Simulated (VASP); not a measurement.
In2Ga2As4 at 2 levels of theory: results, times and hardware

The system is a sheet of composition In2Ga2As4. A run at the r²SCAN-D3(BJ) level (8 atoms, 8×8×1 k mesh) took 58 min in VASP, with 1 MPI rank on an Intel Xeon.

Cell: 8 atoms, edges of 4.335, 4.335 and 43.429 Å, angles of 90°. Single points with forces and stress, run with VASP 6.6.1. Settings: no spin polarisation.

Method         Basis                         k mesh   Gap (eV)  Largest force (eV/Å)  Wall time  Hardware
PBE-D3(BJ)     PAW (As, Ga_d, In_d), 400 eV  10×10×1  none      0.085                 17 min     1 MPI rank, AMD EPYC (Zen 5)
r²SCAN-D3(BJ)  PAW (As, Ga_d, In_d), 440 eV  8×8×1    none      0.396                 58 min     1 MPI rank, Intel Xeon

No cost ratio is given, since the runs differ in hardware and settings. The time of r²SCAN-D3(BJ) includes a first step with PBE, which took 15 min.

Each step of the r²SCAN-D3(BJ) run was launched with:
    mpirun -np 1 vasp_std > vasp.out

Times are wall-clock times, each measured once on a shared host, where other jobs can slow it. The results hold for the settings shown, and need not be converged.
